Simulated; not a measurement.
The cost of calculations on C4H6ClNSi

C4H6ClNSi (SMILES [SiH3]c1ccc(Cl)[nH]1) has 13 atoms, and is taken here as neutral and with spin multiplicity 1. A run at the CCSD(T)/def2-SVP level (136 basis functions) finished in 38 s, on 2 threads of an Arm Neoverse V2. Every run below took under a minute.

Neighbour distances include: C–Cl 1.71 Å, Si–C 1.86 Å, C–N 1.36 to 1.38 Å, C–C 1.38 to 1.42 Å. Single points, computed with an electronic-structure code. Each run used 2 threads of an Arm Neoverse V2.

Method   Basis                       Energy (hartree)  Correlation energy (hartree)  Wall time  Notes
MP2      def2-TZVPP (323 functions)  −959.07992        −1.15459                      16 s       15 frozen orbitals
CCSD(T)  def2-SVP (136 functions)    −958.44748        −1.01437                      38 s       15 frozen orbitals

No ratio is drawn from the two times, since the runs differ in settings.

Another geometry was used too. Neighbour distances include: C–Cl 1.71 Å, Si–C 1.87 Å, C–N 1.35 to 1.37 Å, C–C 1.37 to 1.40 Å. Single point, run with an electronic-structure code. Settings: def2-SVP (136 functions); no search from other starts. r²SCAN-D4 took 3.9 s on 2 threads of an Arm Neoverse V2. Result: energy −959.90156 hartree, HOMO–LUMO gap 4.93 eV.

The CCSD(T)/def2-SVP run was launched with:
    dft run input.yaml --threads 2 --pin off --max-ram 5220MiB --events-out events.jsonl --progress --plain --runs-dir runs

Each time is the wall time of a single run on a host shared with other jobs, which makes it rough. The times of the program are those of a development build of December 2026. Unless noted, its times include a search for a lower state from other starts. The results hold for the settings shown, and need not be converged.
